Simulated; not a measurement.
What PBEsol and r²SCAN50 cost for CH4F2OZr

CH4F2OZr (SMILES [CH3][Zr]([OH])([F])[F]) has 9 atoms, and is taken here as neutral and with spin multiplicity 3, which need not be its ground state. A run at the r²SCAN50/def2-TZVP level (188 basis functions) took 14 s, on 2 threads of an AMD EPYC 7R13 (Zen 3). Every run below took under a minute.

Neighbour distances include: Zr–F 1.91 Å, Zr–O 1.91 Å, Zr–C 2.21 Å, O–H 0.95 Å. Single point with forces, computed with an electronic-structure code. Settings: def2-TZVP (188 functions); unrestricted; no search from other starts; core potential. r²SCAN50 took 14 s on 2 threads of an AMD EPYC 7R13 (Zen 3). Result: energy −362.40133 hartree, dipole 5.33 D.

Another geometry was used too. Neighbour distances include: Zr–F 1.70 to 2.06 Å, Zr–O 1.89 Å, Zr–C 2.24 Å, O–H 0.98 Å. The geometry need not be a minimum. Single point with forces, computed with an electronic-structure code. Settings: def2-SVPD (155 functions); unrestricted; core potential. PBEsol took 18 s on 2 threads of an AMD EPYC 7R13 (Zen 3). Result: energy −360.85620 hartree, dipole 4.11 D.

The r²SCAN50/def2-TZVP run was launched with:
    dft run in.yaml --threads 2 --pin off --events-out ev --progress --plain --max-ram 22528MiB --backend cpu

Each time is the wall time of a single run on a host shared with other jobs, which makes it rough. The times of the program are those of a development build of December 2026. Unless noted, its times include a search for a lower state from other starts. The results hold for the settings shown, and need not be converged.
